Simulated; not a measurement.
# C6H5F3O: results and run times by method

C6H5F3O (SMILES O=CC=CC=CC(F)(F)F) has 15 atoms, and is taken here as neutral and with spin multiplicity 1. A run at the CCSD(T)/def2-SVP level (165 basis functions) took 2.2 min, on 2 threads of an Intel Xeon Platinum 8488C (Sapphire Rapids). Every run below took under five minutes.

Neighbour distances: C–F 1.34 to 1.35 Å, C–O 1.21 Å, C–C 1.34 to 1.50 Å, C–H 1.09 to 1.12 Å. Single points, computed with an electronic-structure code. Hardware for each run: 2 threads of an Intel Xeon Platinum 8488C (Sapphire Rapids).
- PBE0 (def2-SVPD, 252 functions; also forces): 14 s; energy −605.31453 hartree, HOMO–LUMO gap 4.93 eV, dipole 1.92 D
- MP2 (def2-TZVPP, 380 functions; 10 frozen orbitals): 27 s; energy −605.42919 hartree, correlation energy −1.90725 hartree
- CCSD(T) (def2-SVP, 165 functions; 10 frozen orbitals): 2.2 min; energy −604.40184 hartree, correlation energy −1.60240 hartree

No ratio to PBE0/def2-SVPD is drawn for MP2/def2-TZVPP or CCSD(T)/def2-SVP, since the runs differ in settings.

Another geometry was used too. Neighbour distances: C–F 1.34 to 1.35 Å, C–O 1.20 Å, C–C 1.33 to 1.49 Å, C–H 1.08 to 1.11 Å. Single point, run with an electronic-structure code. Settings: def2-SVP (165 functions); no search from other starts. r²SCAN-D4 took 3.6 s on 2 threads of an Intel Xeon Platinum 8488C (Sapphire Rapids). Result: energy −605.61252 hartree, HOMO–LUMO gap 2.74 eV.

The CCSD(T)/def2-SVP run was launched with `dft run input.yaml --threads 2 --pin off --max-ram 5220MiB --events-out events.jsonl --progress --plain --runs-dir runs`.

Each time is the wall time of a single run on a host shared with other jobs, which makes it rough. The times of the program are those of a development build of December 2026. Unless noted, its times include a search for a lower state from other starts. The results hold for the settings shown, and need not be converged.
